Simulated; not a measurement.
# Timings for Zn3H12Se3: PBE, RPA@PBE and more

Zn3H12Se3 has 18 atoms, and is taken here as neutral and with spin multiplicity 1. A run at the RPA@PBE/def2-SVP level (249 basis functions) needed 23 s, on 4 threads of an Arm Neoverse N1, building on an earlier run.

Neighbour distances: Se–H 1.47 Å, Zn–H 1.56 Å. No bond of normal length joins its 6 pieces, which come within 3.06 Å. Single points, run with an electronic-structure code. Settings: no search from other starts. Hardware for each run: 4 threads of an Arm Neoverse N1.

| Method | Basis | Energy (hartree) | Correlation energy (hartree) | HOMO–LUMO gap (eV) | Wall time | Notes |
| --- | --- | --- | --- | --- | --- | --- |
| PBE-D4 | def2-SVP (249 functions) | −12546.36541 | – | 4.34 | 7.5 s | started from an earlier run |
| r²SCAN-D4 | def2-TZVP (360 functions) | −12549.88785 | – | 4.69 | 34 s | started from an earlier run |
| HF | 6-31G (186 functions) | −12537.69313 | – | 12.10 | 10 s |  |
| B3LYP-D4 | 6-31G (186 functions) | −12548.09674 | – | 5.92 | 14 s |  |
| PBE0-D4 | def2-SVP (249 functions) | −12546.69423 | – | 6.45 | 20 s | started from an earlier run |
| PBE-QIDH | def2-TZVP (360 functions) | −12546.55051 | – | – | 76 s | 54 frozen orbitals; started from an earlier run |
| MP2 | def2-SVP (249 functions) | −12539.89681 | −1.72635 | – | 24 s | 54 frozen orbitals; started from an earlier run |
| RPA@PBE | def2-SVP (249 functions) | −12540.53621 | −2.47888 | – | 23 s | 54 frozen orbitals; started from an earlier run |

At the same numerical settings on the same kind of machine, B3LYP-D4/6-31G took about 1.4 times as long as HF/6-31G. No ratio to HF/6-31G is drawn for the other higher levels, since the runs differ in settings.

The RPA@PBE/def2-SVP run was launched with `dft run in.yaml --threads 4 --pin off --events-out ev --progress --plain --max-ram 4787MiB`.

Each time is the wall time of a single run on a host shared with other jobs, which makes it rough. The program was a development build of December 2026, and later builds may differ in speed. The results hold for the settings shown, and need not be converged.
